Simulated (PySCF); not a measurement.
# Timings for C2F3O2: HF, PBE0 and more

C2F3O2 (SMILES F[C](F)F.O=C=O) has 7 atoms, and is taken here as neutral and with spin multiplicity 2. A run at the PBE0-D3(BJ)/def2-TZVP level (217 basis functions) needed 14 s in PySCF, on 1 thread of an Arm Neoverse V2.

Neighbour distances: C–F 1.31 Å, C–O 1.16 Å. No bond of normal length joins CO2 and CF3, which come within 3.13 Å. Single points, computed with PySCF 2.14.0 (with in-house routines). Settings: def2-TZVP (217 functions); unrestricted; density fitting. Hardware for each run: 1 thread of an Arm Neoverse V2.

| Method | Energy (hartree) | Dipole (D) | Wall time |
| --- | --- | --- | --- |
| HF | −524.00111 | 0.65 | 8.2 s |
| B97-2 | −526.21670 | 0.29 | 16 s |
| CAM-B3LYP-D3(BJ) | −526.24277 | 0.34 | 20 s |
| PBE0-D3(BJ) | −525.86267 | 0.31 | 14 s |

With matching settings and hardware, PBE0-D3(BJ) took about 1.8 times as long as HF.

Each time is the wall time of a single run on a shared host, where other jobs can slow it. The results hold for the settings shown, and need not be converged.
